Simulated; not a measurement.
# What PBE and PBE0 cost for CuAsH4S

CuAsH4S has 7 atoms, and is taken here with a charge of +1 and with spin multiplicity 2. A run at the PBE0-D4/def2-TZVP level (154 basis functions) took 5.5 s, on 4 threads of an Arm Neoverse V2, building on an earlier run. Every run below took under ten seconds.

Neighbour distances: Cu–As 2.31 Å, Cu–S 2.16 Å, As–H 1.52 Å, S–H 1.36 Å. Single points, run with an electronic-structure code. Settings: def2-TZVP (154 functions); unrestricted; no search from other starts; started from an earlier run. Each run used 4 threads of an Arm Neoverse V2.

| Method | Energy (hartree) | Wall time |
| --- | --- | --- |
| PBE-D4 | −4276.01544 | 3.3 s |
| r²SCAN-D4 | −4276.71789 | 8.5 s |
| PBE0-D4 | −4276.10726 | 5.5 s |

No ratio to PBE-D4 is drawn for r²SCAN-D4 or PBE0-D4, because of a start from an earlier run.

The PBE0-D4 run was launched with `dft run in.yaml --threads 4 --pin off --events-out ev --progress --plain --max-ram 3916MiB`.

Each time is the wall time of a single run on a host shared with other jobs, which makes it rough. The times of the program are those of a development build of December 2026. The results hold for the settings shown, and need not be converged.
